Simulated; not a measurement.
# The cost of calculations on NaTb2Sc2FeO9

The system is a crystal of composition NaTb2Sc2FeO9. A run at the r²SCAN level (15 atoms, 8×8×4 k mesh) finished in 12 min, on 1 thread of an Intel Xeon 6975P-C (Granite Rapids).

Cell: 15 atoms, space group P4/mmm, edges of 3.868, 3.868 and 12.252 Å, angles of 90°, 12.22 Å³ per atom. Single points with forces, stress and populations, computed with an electronic-structure code. Settings: an 8×8×4 k mesh; spin-polarised.

| Method | Basis | Gap (eV) | Pressure (GPa) | Net moment (μB) | Wall time | Hardware | Notes |
| --- | --- | --- | --- | --- | --- | --- | --- |
| PBE+U | PAW, 420 eV | none | 2.0 | 9.00 | 23 min | 5 threads, Intel Xeon 6975P-C (Granite Rapids) | U = 5.3 eV on Fe; also bands on a path, DOS and fields on a grid |
| r²SCAN | PAW, 500 eV | none | −3.6 | 8.99 | 12 min | 1 thread, Intel Xeon 6975P-C (Granite Rapids) |  |

No ratio is drawn from the two times, since the runs differ in hardware and settings.

The r²SCAN run was launched with `dft run input.yaml --threads 1 --pin off --max-ram 2816MiB --backend cpu --events-out ev --progress --plain --runs-dir out`.

Times are wall-clock times, each measured once on a host shared with other jobs, which makes it rough. The program was a development build of December 2026, and later builds may differ in speed. With spin, its times can include a search for a lower state. Some runs may not have reached the lowest state. The results hold for the settings shown, and need not be converged.
